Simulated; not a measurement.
# What PBE and PBE0 cost for C13H22

C13H22 has 35 atoms, and is taken here with a charge of +1 and with spin multiplicity 2. A run at the PBE0-D4/def2-SVP level (292 basis functions) took 3.6 min, on 4 threads of an Arm Neoverse V2.

Neighbour distances: C–C 1.22 to 1.55 Å, C–H 1.08 to 1.12 Å. Single points, computed with an electronic-structure code. Settings: def2-SVP (292 functions); unrestricted; no search from other starts. Each run used 4 threads of an Arm Neoverse V2.
- PBE-D4 (started from an earlier run): 42 s; energy −507.18441 hartree
- PBE0-D4: 3.6 min; energy −507.25499 hartree

No ratio is drawn from the two times, since the runs differ in settings.

The PBE0-D4 run was launched with `dft run in.yaml --threads 4 --pin off --events-out ev --progress --plain --max-ram 6963MiB`.

Times are wall-clock times, each measured once on a shared host, where other jobs can slow it. The times of the program are those of a development build of December 2026. The results hold for the settings shown, and need not be converged.
